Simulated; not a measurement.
What PBE and CCSDT(Q) cost for AlSiH3

AlSiH3 has 5 atoms, and is taken here with a charge of +1 and with spin multiplicity 2. A run at the CCSDT(Q)/cc-pVTZ level (110 basis functions) took 12 s, on one NVIDIA H100 GPU and 2 threads of an AMD EPYC 7R13 (Zen 3). Every run below took under a minute.

Neighbour distances: Al–Si 2.39 Å, Si–H 1.50 Å, Al–H 1.58 to 1.59 Å. Single points, computed with an electronic-structure code.

Method    Basis                    Energy (hartree)  Correlation energy (hartree)  Wall time  Hardware                                            Notes
PBE       cc-pVTZ (110 functions)  −533.04820        –                             11 s       1 × NVIDIA H100 + 2 threads, AMD EPYC 7R13 (Zen 3)  unrestricted
r²SCAN    cc-pVTZ (110 functions)  −533.28285        –                             2.9 s      1 × NVIDIA H100 + 2 threads, AMD EPYC 7R13 (Zen 3)  unrestricted
HF        cc-pVTZ (110 functions)  −532.26784        –                             4.6 s      1 thread, AMD EPYC 7R13 (Zen 3)                     unrestricted
B3LYP     cc-pVTZ (110 functions)  −533.39118        –                             1.4 s      1 × NVIDIA H100 + 2 threads, AMD EPYC 7R13 (Zen 3)  unrestricted
PBE0      cc-pVTZ (110 functions)  −533.10272        –                             1.4 s      1 × NVIDIA H100 + 2 threads, AMD EPYC 7R13 (Zen 3)  unrestricted
ωB97M-V   cc-pVTZ (110 functions)  −533.29624        –                             4.7 s      1 × NVIDIA H100 + 2 threads, AMD EPYC 7R13 (Zen 3)  unrestricted
B2PLYP    cc-pVTZ (110 functions)  −533.10460        –                             3.5 s      1 × NVIDIA H100 + 2 threads, AMD EPYC 7R13 (Zen 3)  10 frozen orbitals; unrestricted
MP2       6-31G (32 functions)     −532.23016        −0.06250                      1.5 s      1 thread, Arm Neoverse N1                           10 frozen orbitals; restricted open-shell
RPA@PBE   cc-pVTZ (110 functions)  −532.59126        −0.35061                      6.0 s      1 × NVIDIA H100 + 2 threads, AMD EPYC 7R13 (Zen 3)  10 frozen orbitals; unrestricted
CCSD(T)   cc-pVTZ (110 functions)  −532.45683        −0.18897                      12 s       1 × NVIDIA H100 + 2 threads, AMD EPYC 7R13 (Zen 3)  10 frozen orbitals; unrestricted
CCSDT(Q)  cc-pVTZ (110 functions)  −532.45821        −0.19035                      12 s       1 × NVIDIA H100 + 2 threads, AMD EPYC 7R13 (Zen 3)  10 frozen orbitals; unrestricted

No ratio to PBE/cc-pVTZ is drawn for the higher levels, because of different hardware or settings or searches for a lower state. CCSDT(Q)/cc-pVTZ lies 1.38 millihartree below CCSD(T)/cc-pVTZ. A busy host probably lengthened the run of RPA@PBE/cc-pVTZ.

The CCSDT(Q)/cc-pVTZ run was launched with:
    dft run in.yaml --threads 2 --pin off --events-out ev --progress --plain --max-ram 16896MiB --backend cuda --devices 0, --max-vram 18GiB

Times are wall-clock times, each measured once on a host shared with other jobs, which makes it rough. Other jobs may have used the GPU too. The times of the program are those of a development build of December 2026. Unless noted, its times include a search for a lower state from other starts. Results belong to these settings; their convergence is not shown here.
